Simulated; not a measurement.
# The cost of calculations on WSi127

The system is a supercell of composition WSi127 with a charge of −2 per cell. A run at the HSE06 level (128 atoms, 1×1×1 shifted k mesh) finished in 40 s, on one NVIDIA H100 GPU and 4 threads of an AMD EPYC 7R13 (Zen 3), building on an earlier run. Every run below took under a minute.

Cell: 128 atoms, edges of 15.471 Å, angles of 60°, 20.46 Å³ per atom. Single points with forces, run with an electronic-structure code. Settings: no spin polarisation. Hardware for each run: one NVIDIA H100 GPU and 4 threads of an AMD EPYC 7R13 (Zen 3).

| Method | Basis | k mesh | Gap (eV) | Largest force (eV/Å) | Wall time | Notes |
| --- | --- | --- | --- | --- | --- | --- |
| PBE | PAW (an earlier set), 420 eV | 2×2×2 shifted | 0.15 | 0.152 | 17 s | started from an earlier run; also populations and analysis of states |
| r²SCAN | PAW (an earlier set), 500 eV | 2×2×2 shifted | 0.24 | 0.214 | 8.6 s |  |
| HSE06 | PAW (an earlier set), 420 eV | 1×1×1 shifted | 0.76 | 0.124 | 40 s | started from an earlier run; also populations and analysis of states |

No ratio to PBE is drawn for r²SCAN or HSE06, since the runs differ in settings.

Each time is the wall time of a single run on a host shared with other jobs, which makes it rough. Other jobs may have used the GPU too. The program was a development build of December 2026, and later builds may differ in speed. Gaps lie between the cell's highest filled and lowest empty level on the k mesh. Results belong to these settings; their convergence is not shown here.
